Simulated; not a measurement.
C5H11NO at 8 levels of theory: results, times and hardware

C5H11NO has 18 atoms, and is taken here with a charge of +1 and with spin multiplicity 2. A run at the CCSD(T)/def2-TZVPP level (371 basis functions) took 1.7 min, on one NVIDIA H100 GPU and 2 threads of an AMD EPYC 7R13 (Zen 3). Every run below took under five minutes.

Neighbour distances include: C–O 1.21 Å, C–N 1.36 Å, C–C 1.52 to 1.53 Å, N–H 1.00 Å. Single points, run with an electronic-structure code. Settings: unrestricted. Each run used one NVIDIA H100 GPU and 2 threads of an AMD EPYC 7R13 (Zen 3).

Method     Basis                       Energy (hartree)  Correlation energy (hartree)  Wall time  Notes
PBE-D4     def2-TZVPP (371 functions)  −326.55059        –                             15 s
r²SCAN-D4  def2-TZVPP (371 functions)  −326.77091        –                             15 s
B3LYP-D4   def2-TZVPP (371 functions)  −326.97642        –                             4.9 s
PBE0-D4    def2-TZVPP (371 functions)  −326.57587        –                             6.5 s
ωB97M-V    def2-TZVPP (371 functions)  −326.79683        –                             11 s
B2PLYP     def2-TZVPP (371 functions)  −326.66362        –                             9.0 s      7 frozen orbitals
MP2        def2-QZVPP (729 functions)  −326.25019        −1.31841                      12 s       7 frozen orbitals
CCSD(T)    def2-TZVPP (371 functions)  −326.27449        −1.35758                      1.7 min    7 frozen orbitals

No ratio to PBE-D4/def2-TZVPP is drawn for the higher levels, because of different settings or searches for a lower state.

The CCSD(T)/def2-TZVPP run was launched with:
    dft run in.yaml --threads 2 --pin off --events-out ev --progress --plain --max-ram 32768MiB --backend cuda --devices 0, --max-vram 18GiB

Each time is the wall time of a single run on a host shared with other jobs, which makes it rough. Other jobs may have used the GPU too. The program was a development build of December 2026, and later builds may differ in speed. Unless noted, its times include a search for a lower state from other starts. Results belong to these settings; their convergence is not shown here.
